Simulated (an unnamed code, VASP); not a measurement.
# HfTi2S5: results and run times by method

The system is a crystal of composition HfTi2S5. A run at the r²SCAN level (8 atoms, 8×8×6 k mesh) needed 36 s in the unnamed code, on 1 thread of an Intel Xeon Platinum 8488C (Sapphire Rapids).

Starting cell: 8 atoms, space group P4/mmm, edges of 4.619, 4.619 and 8.998 Å, angles of 90°, 23.99 Å³ per atom. Relaxation of cell and atoms, run with VASP 6.6.1. Settings: plane waves to 520 eV with PAW (Hf_pv, S, Ti_sv); a 3×3×2 k mesh; no spin polarisation; PBE. Result: relaxed volume 26.44 Å³/atom, no gap.

Another cell: 8 atoms, space group P4/mmm, edges of 4.348, 4.348 and 6.624 Å, angles of 90°, 15.65 Å³ per atom. Single point with forces and stress, computed with the unnamed code. Settings: plane waves to 500 eV with PAW; an 8×8×6 k mesh; no spin polarisation. r²SCAN took 36 s on 1 thread of an Intel Xeon Platinum 8488C (Sapphire Rapids). Result: no gap, pressure −0.3 GPa, largest force 0.011 eV/Å.

The r²SCAN run was launched with `dft run input.yaml --threads 1 --pin off --max-ram 2560MiB --backend cpu --events-out ev --progress --plain --runs-dir out`.

Each time is the wall time of a single run on a host shared with other jobs, which makes it rough. The times of the unnamed code are those of a development build of December 2026. The 3×3×2 mesh is coarse, and a denser one would cost more. Results belong to these settings; their convergence is not shown here.
